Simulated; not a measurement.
The cost of calculations on LiSiH3SO

LiSiH3SO has 7 atoms, and is taken here as neutral and with spin multiplicity 1. A run at the CCSD(T)/def2-TZVPP level (176 basis functions) needed 10 s, on 2 threads of an AMD EPYC 9R45 (Zen 5).

Neighbour distances include: Si–S 2.38 Å, Si–O 1.79 Å, Li–S 2.35 Å, Li–Si 2.46 Å. Single points, computed with an electronic-structure code. Settings: def2-TZVPP (176 functions). Hardware for each run: 2 threads of an AMD EPYC 9R45 (Zen 5).

Method     Energy (hartree)  Correlation energy (hartree)  HOMO–LUMO gap (eV)  Wall time  Notes
PBE-D4     −771.95948        –                             –                   0.70 s
r²SCAN-D4  −772.28248        –                             –                   1.4 s
B3LYP-D4   −772.43652        –                             –                   1.0 s
PBE0-D4    −772.02121        –                             4.66                0.90 s
ωB97M-V    −772.30623        –                             –                   3.0 s
CCSD(T)    −771.31358        −0.65197                      –                   10 s       11 frozen orbitals

On like hardware and at like settings, ωB97M-V took about 2.2 times as long as r²SCAN-D4, and CCSD(T) about 7.4 times. No ratio to r²SCAN-D4 is drawn for PBE0-D4, because of a very short run.

The CCSD(T) run was launched with:
    dft run in.yaml --threads 2 --pin off --events-out ev --progress --plain --max-ram 4352MiB

Each time is the wall time of a single run on a host shared with other jobs, which makes it rough. The program was a development build of December 2026, and later builds may differ in speed. Unless noted, its times include a search for a lower state from other starts. Results belong to these settings; their convergence is not shown here.
